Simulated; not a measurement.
The cost of calculations on Ti2S2

Ti2S2 has 4 atoms, and is taken here as neutral and with spin multiplicity 3, which need not be its ground state. A run at the PBE0-D4/def2-TZVP level (164 basis functions) finished in 27 s, on 4 threads of an Arm Neoverse V1, building on an earlier run. Every run below took under a minute.

Neighbour distances: Ti–Ti 2.23 Å, Ti–S 2.30 Å. Single points, run with an electronic-structure code. Settings: unrestricted; no search from other starts. Each run used 4 threads of an Arm Neoverse V1.

Method      Basis                      Energy (hartree)  Wall time  Notes
PBE-D4      def2-TZVP (164 functions)  −2494.67586       5.5 s      started from an earlier run
revPBE-D4   def2-TZVP (164 functions)  −2495.11774       5.5 s      started from an earlier run
r²SCAN-D4   def2-TZVP (164 functions)  −2495.31953       39 s       started from an earlier run
HF          STO-3G (54 functions)      −2465.92716       1.1 s
PBE0-D4     def2-TZVP (164 functions)  −2494.73403       27 s       started from an earlier run
r²SCANh-D4  def2-TZVP (164 functions)  −2495.28097       49 s       started from an earlier run

No ratio to PBE-D4/def2-TZVP is drawn for r²SCAN-D4/def2-TZVP, PBE0-D4/def2-TZVP or r²SCANh-D4/def2-TZVP, because of a start from an earlier run. ⟨S²⟩ of the unrestricted determinant reaches 2.76, against 2.00 for a pure spin state.

The PBE0-D4/def2-TZVP run was launched with:
    dft run in.yaml --threads 4 --pin off --events-out ev --progress --plain --max-ram 4787MiB

Each time is the wall time of a single run on a shared host, where other jobs can slow it. The program was a development build of December 2026, and later builds may differ in speed. The results hold for the settings shown, and need not be converged.
